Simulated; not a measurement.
# The cost of calculations on Al2H3O

Al2H3O has 6 atoms, and is taken here with a charge of −1 and with spin multiplicity 1. A run at the r²SCAN-D4/def2-SVPD level (95 basis functions) took 2.5 s, on 1 thread of an Arm Neoverse V1.

Neighbour distances: Al–Al 2.53 Å, Al–O 1.69 Å, O–H 0.96 Å. No bond of normal length joins Al2HO, H and H, which come within 2.16 Å. Single points, computed with an electronic-structure code. Each one ran with 1 thread of an Arm Neoverse V1.

| Method | Basis | Energy (hartree) | Wall time | Notes |
| --- | --- | --- | --- | --- |
| r²SCAN-D4 | def2-SVPD (95 functions) | −561.55933 | 2.5 s | no search from other starts |
| HF | STO-3G (26 functions) | −553.11471 | 0.10 s |  |

No ratio is drawn from the two times, since the runs differ in settings.

The r²SCAN-D4/def2-SVPD run was launched with `dft run input.yaml --threads 1 --pin off --max-ram 2610MiB --events-out events.jsonl --progress --plain --runs-dir runs`.

Times are wall-clock times, each measured once on a shared host, where other jobs can slow it. The program was a development build of December 2026, and later builds may differ in speed. Unless noted, its times include a search for a lower state from other starts. The results hold for the settings shown, and need not be converged.
